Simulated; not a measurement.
# Mo17InHS36: results and run times by method

The system is a supercell of composition Mo17InHS36 with a charge of +1 per cell. A run at the HSE06 level (55 atoms, 1×1×1 shifted k mesh) needed 85 s, on one NVIDIA H100 GPU and 2 threads of an AMD EPYC 7R13 (Zen 3), building on an earlier run. Every run below took under five minutes.

Cell: 55 atoms, edges of 9.367, 9.367 and 12.083 Å, angles of 90°, 90° and 120°, 16.69 Å³ per atom. Single points with forces, run with an electronic-structure code. Settings: a 1×1×1 shifted k mesh; spin-polarised; total moment held. Hardware for each run: one NVIDIA H100 GPU and 2 threads of an AMD EPYC 7R13 (Zen 3).

| Method | Basis | Gap (eV) | Largest force (eV/Å) | Net moment (μB) | Wall time | Notes |
| --- | --- | --- | --- | --- | --- | --- |
| PBE | PAW (an earlier set), 550 eV | 0.22 | 0.021 | 1.00 | 8.8 s |  |
| r²SCAN | PAW (an earlier set), 500 eV | 0.45 | 0.337 | 1.00 | 15 s |  |
| HSE06 | PAW (an earlier set), 420 eV | – | 0.634 | – | 85 s | started from an earlier run; also populations, field gradients and analysis of states |

No ratio to PBE is drawn for r²SCAN or HSE06, since the runs differ in settings. At one k point in this cell, the results of HSE06 may be off.

Each time is the wall time of a single run on a shared host, where other jobs can slow it. Other jobs may have used the GPU too. The program was a development build of December 2026, and later builds may differ in speed. With spin, its times can include a search for a lower state. Gaps lie between the cell's highest filled and lowest empty level on the k mesh. The 1×1×1 mesh is coarse, and a denser one would cost more. Results belong to these settings; their convergence is not shown here.
